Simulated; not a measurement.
How long does CCSD(T) take for Sr3Te3?

Sr3Te3 has 6 atoms, and is taken here as neutral and with spin multiplicity 1. A run at the CCSD(T)/def2-SVP level (147 basis functions) needed 2.1 min, on 4 threads of an Arm Neoverse V1, building on an earlier run.

Neighbour distances: Sr–Te 3.04 Å, Sr–Sr 4.69 Å. Single points, computed with an electronic-structure code. Settings: no search from other starts; core potential; started from an earlier run. Each one ran with 4 threads of an Arm Neoverse V1.

Method     Basis                      Energy (hartree)  Correlation energy (hartree)  HOMO–LUMO gap (eV)  Dipole (D)  Wall time  Notes
PBE-D4     def2-TZVP (249 functions)  −896.52888        –                             1.92                0.03        6.5 s      also forces
r²SCAN-D4  def2-TZVP (249 functions)  −896.91371        –                             2.47                –           12 s
B3LYP-D4   def2-TZVP (249 functions)  −896.85762        –                             2.89                –           11 s
BHLYP-D4   def2-TZVP (249 functions)  −896.22885        –                             4.48                –           15 s
PBE0-D4    def2-TZVP (249 functions)  −896.57517        –                             3.34                –           11 s
PBE-QIDH   def2-TZVP (249 functions)  −895.92259        –                             –                   –           19 s       12 frozen orbitals
MP2        def2-TZVP (249 functions)  −894.31634        −1.86650                      –                   –           11 s       12 frozen orbitals
RPA@PBE    def2-TZVP (249 functions)  −894.82849        −2.44428                      –                   –           19 s       12 frozen orbitals
CCSD(T)    def2-SVP (147 functions)   −893.03052        −0.63079                      –                   –           2.1 min    12 frozen orbitals

No ratio to PBE-D4/def2-TZVP is drawn for the higher levels, since the runs differ in settings.

The CCSD(T)/def2-SVP run was launched with:
    dft run in.yaml --threads 4 --pin off --events-out ev --progress --plain --max-ram 4787MiB

Each time is the wall time of a single run on a shared host, where other jobs can slow it. The times of the program are those of a development build of December 2026. The results hold for the settings shown, and need not be converged.
